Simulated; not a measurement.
The cost of calculations on C3H9ClGe

C3H9ClGe (SMILES CC[CH](Cl)[GeH3]) has 14 atoms, and is taken here as neutral and with spin multiplicity 1. A run at the CCSD(T)/def2-SVP level (137 basis functions) took 80 s, on 2 threads of an AMD EPYC (Zen 3).

Neighbour distances include: Ge–C 1.99 Å, C–Cl 1.83 Å, C–C 1.53 Å, Ge–H 1.54 to 1.55 Å. Single points, computed with an electronic-structure code. Each run used 2 threads of an AMD EPYC (Zen 3).

Method   Basis                       Energy (hartree)  Correlation energy (hartree)  Wall time  Notes
MP2      def2-TZVPP (309 functions)  −2654.74225       −0.98639                      32 s       17 frozen orbitals
CCSD(T)  def2-SVP (137 functions)    −2654.09781       −0.89186                      80 s       17 frozen orbitals

No ratio is drawn from the two times, since the runs differ in settings.

Another geometry was used too. Neighbour distances include: Ge–C 1.98 Å, C–Cl 1.79 Å, C–C 1.52 Å, Ge–H 1.49 to 1.50 Å. Single point, run with an electronic-structure code. Settings: def2-SVP (137 functions); no search from other starts. r²SCAN-D4 took 6.6 s on 2 threads of an AMD EPYC (Zen 3). Result: energy −2656.32461 hartree, HOMO–LUMO gap 6.76 eV.

The CCSD(T)/def2-SVP run was launched with:
    dft run input.yaml --threads 2 --pin off --max-ram 5220MiB --events-out events.jsonl --progress --plain --runs-dir runs

Each time is the wall time of a single run on a host shared with other jobs, which makes it rough. The times of the program are those of a development build of December 2026. Unless noted, its times include a search for a lower state from other starts. Results belong to these settings; their convergence is not shown here.
